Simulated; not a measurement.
# How long does r²SCAN take for CH4BrNaSi2?

CH4BrNaSi2 has 9 atoms, and is taken here as neutral and with spin multiplicity 1. A run at the r²SCAN-D4/def2-SVP level (117 basis functions) finished in 2.7 s, on 2 threads of an Arm Neoverse V2. Every run below took under ten seconds.

Neighbour distances include: Si–Br 2.40 Å, Na–Br 2.78 Å, Si–Si 2.28 Å, Na–Si 3.02 to 3.26 Å. Single points, computed with an electronic-structure code. Each one ran with 2 threads of an Arm Neoverse V2.

| Method | Basis | Energy (hartree) | Wall time | Notes |
| --- | --- | --- | --- | --- |
| r²SCAN-D4 | def2-SVP (117 functions) | −3355.18466 | 2.7 s | no search from other starts |
| HF | STO-3G (54 functions) | −3315.35056 | 0.24 s |  |

No cost ratio is given, since the runs differ in settings.

The r²SCAN-D4/def2-SVP run was launched with `dft run input.yaml --threads 2 --pin off --max-ram 4350MiB --events-out events.jsonl --progress --plain --runs-dir runs`.

Each time is the wall time of a single run on a host shared with other jobs, which makes it rough. The program was a development build of December 2026, and later builds may differ in speed. Unless noted, its times include a search for a lower state from other starts. The results hold for the settings shown, and need not be converged.
